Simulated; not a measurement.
# Timings for SbHClF: LDA and B3LYP

SbHClF has 4 atoms, and is taken here as neutral and with spin multiplicity 1. A run at the B3LYP-D4/def2-TZVP level (124 basis functions) finished in 3.2 s, on 1 thread of an Arm Neoverse V2.

Neighbour distances: Sb–Cl 2.36 Å, Sb–F 1.93 Å. No bond of normal length joins SbClF and H, which come within 2.30 Å. Single point with forces, run with an electronic-structure code. Settings: def2-TZVP (124 functions); core potential. B3LYP-D4 took 3.2 s on 1 thread of an Arm Neoverse V2. Result: energy −801.08314 hartree, dipole 3.24 D.

Another geometry was used too. Neighbour distances: Sb–Cl 2.33 Å, Sb–F 1.83 Å. No bond of normal length joins SbClF and H, which come within 2.18 Å. Single point with forces, computed with an electronic-structure code. Settings: def2-TZVP (124 functions); core potential. LDA took 1.5 s on 1 thread of an Arm Neoverse V2. Result: energy −798.49607 hartree, dipole 2.63 D.

The B3LYP-D4 run was launched with `dft run input.yaml --threads 1 --pin off --max-ram 2560MiB --backend cpu --events-out ev --progress --plain --runs-dir out`.

Times are wall-clock times, each measured once on a shared host, where other jobs can slow it. The times of the program are those of a development build of December 2026. Unless noted, its times include a search for a lower state from other starts. The results hold for the settings shown, and need not be converged.
